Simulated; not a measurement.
# Sn13H18O at 2 levels of theory: results, times and hardware

Sn13H18O has 32 atoms, and is taken here with a charge of +1 and with spin multiplicity 2. A run at the PBE0-D4/def2-TZVP level (789 basis functions) took 13 s, on one NVIDIA H100 GPU and 2 threads of an AMD EPYC 7R13 (Zen 3), building on an earlier run.

Neighbour distances: Sn–Sn 2.74 to 3.26 Å, Sn–O 2.05 to 2.18 Å, Sn–H 1.71 to 2.04 Å. Single points, run with an electronic-structure code. Settings: def2-TZVP (789 functions); unrestricted; no search from other starts; density fitting; core potential; started from an earlier run. Each run used one NVIDIA H100 GPU and 2 threads of an AMD EPYC 7R13 (Zen 3).
- PBE-D4: 12 s; energy −2871.92810 hartree
- PBE0-D4: 13 s; energy −2872.04898 hartree

No cost ratio is given, because of a start from an earlier run.

The PBE0-D4 run was launched with `dft run in.yaml --threads 2 --pin off --events-out ev --progress --plain --max-ram 32768MiB --backend cuda --devices 0, --max-vram 18GiB`.

Each time is the wall time of a single run on a shared host, where other jobs can slow it. Other jobs may have used the GPU too. The times of the program are those of a development build of December 2026. The results hold for the settings shown, and need not be converged.
